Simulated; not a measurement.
# The cost of calculations on C4H5O2

C4H5O2 has 11 atoms, and is taken here as neutral and with spin multiplicity 2. A run at the CCSD(T)/def2-SVP level (109 basis functions) took 14 s, on 8 threads of an Arm Neoverse V2. Every run below took under a minute.

Neighbour distances: C–O 1.18 to 1.20 Å, C–C 1.50 to 1.53 Å, C–H 1.10 Å. Single points, computed with an electronic-structure code. Settings: def2-SVP (109 functions); unrestricted. Hardware for each run: 8 threads of an Arm Neoverse V2.

| Method | Energy (hartree) | Correlation energy (hartree) | Wall time | Notes |
| --- | --- | --- | --- | --- |
| PBE | −305.23890 | – | 0.83 s |  |
| SVWN5 | −303.08998 | – | 0.44 s |  |
| r²SCAN | −305.42416 | – | 1.6 s |  |
| HF | −303.82741 | – | 1.1 s |  |
| B3LYP | −305.59295 | – | 1.1 s |  |
| PBE0-D4 | −305.25441 | – | 0.97 s |  |
| ωB97M-V | −305.47366 | – | 4.2 s |  |
| B2PLYP | −305.29033 | – | 1.4 s | 6 frozen orbitals |
| MP2 | −304.70172 | −0.87430 | 0.99 s | 6 frozen orbitals |
| RPA@PBE | −305.14330 | −1.37782 | 1.8 s | 6 frozen orbitals |
| CCSD(T) | −304.77424 | −0.94683 | 14 s | 6 frozen orbitals |

No ratio to PBE is drawn for the higher levels, because of different settings or searches for a lower state. MP2 gives 92 % of the correlation energy of CCSD(T).

The CCSD(T) run was launched with `dft run molecule.yaml --threads 8 --pin off --max-ram 17400MiB --events-out events.jsonl --progress --plain --runs-dir runs`.

Times are wall-clock times, each measured once on a shared host, where other jobs can slow it. The times of the program are those of a development build of December 2026. Unless noted, its times include a search for a lower state from other starts. The results hold for the settings shown, and need not be converged.
